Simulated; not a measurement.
What PBE and CCSD(T) cost for CH6ClFGe

CH6ClFGe has 10 atoms, and is taken here as neutral and with spin multiplicity 1. A run at the CCSD(T)/def2-TZVPP level (236 basis functions) finished in 22 s, on 8 threads of an Intel Xeon 6975P-C (Granite Rapids). Every run below took under a minute.

Neighbour distances include: Ge–Cl 2.19 Å, Ge–C 1.93 Å, Ge–H 1.53 Å, F–H 0.93 Å. No bond of normal length joins CH5ClGe and HF, which come within 2.16 Å. The geometry need not be a minimum. Single points, run with an electronic-structure code. Hardware for each run: 8 threads of an Intel Xeon 6975P-C (Granite Rapids).

Method     Basis                       Energy (hartree)  Correlation energy (hartree)  HOMO–LUMO gap (eV)  Wall time  Notes
BLYP-D4    def2-TZVPP (236 functions)  −2678.91592       –                             –                   0.65 s
PBE-D4     def2-TZVPP (236 functions)  −2678.23396       –                             –                   0.60 s
B97M-V     def2-TZVPP (236 functions)  −2678.34982       –                             –                   1.8 s
r²SCAN-D4  def2-TZVPP (236 functions)  −2678.78582       –                             –                   1.1 s
HF         STO-3G (43 functions)       −2645.30554       –                             –                   0.10 s
B3LYP-D4   def2-TZVPP (236 functions)  −2678.97258       –                             –                   0.90 s
PBE0-D4    def2-TZVPP (236 functions)  −2678.33680       –                             8.66                1.1 s
ωB97M-V    def2-TZVPP (236 functions)  −2678.69053       –                             –                   2.1 s
PBE-QIDH   def2-TZVPP (236 functions)  −2677.90872       –                             –                   1.8 s      16 frozen orbitals
MP2        def2-QZVPP (453 functions)  −2677.08294       −1.22734                      –                   7.0 s      16 frozen orbitals
RPA@PBE    def2-TZVPP (236 functions)  −2677.18686       −1.45328                      –                   1.6 s      16 frozen orbitals
CCSD(T)    def2-TZVPP (236 functions)  −2676.77171       −0.97749                      –                   22 s       16 frozen orbitals

At the same numerical settings on the same kind of machine, PBE-QIDH/def2-TZVPP took about as long as B97M-V/def2-TZVPP, RPA@PBE/def2-TZVPP about 0.89 times as long and CCSD(T)/def2-TZVPP about 12 times as long. A ratio under one can come from fewer iterations or a quieter host. No ratio to B97M-V/def2-TZVPP is drawn for B3LYP-D4/def2-TZVPP or MP2/def2-QZVPP, because of different settings or a very short run.

The CCSD(T)/def2-TZVPP run was launched with:
    dft run in.yaml --threads 8 --pin off --events-out ev --progress --plain --max-ram 19148MiB

Times are wall-clock times, each measured once on a shared host, where other jobs can slow it. The program was a development build of December 2026, and later builds may differ in speed. Unless noted, its times include a search for a lower state from other starts. The results hold for the settings shown, and need not be converged.
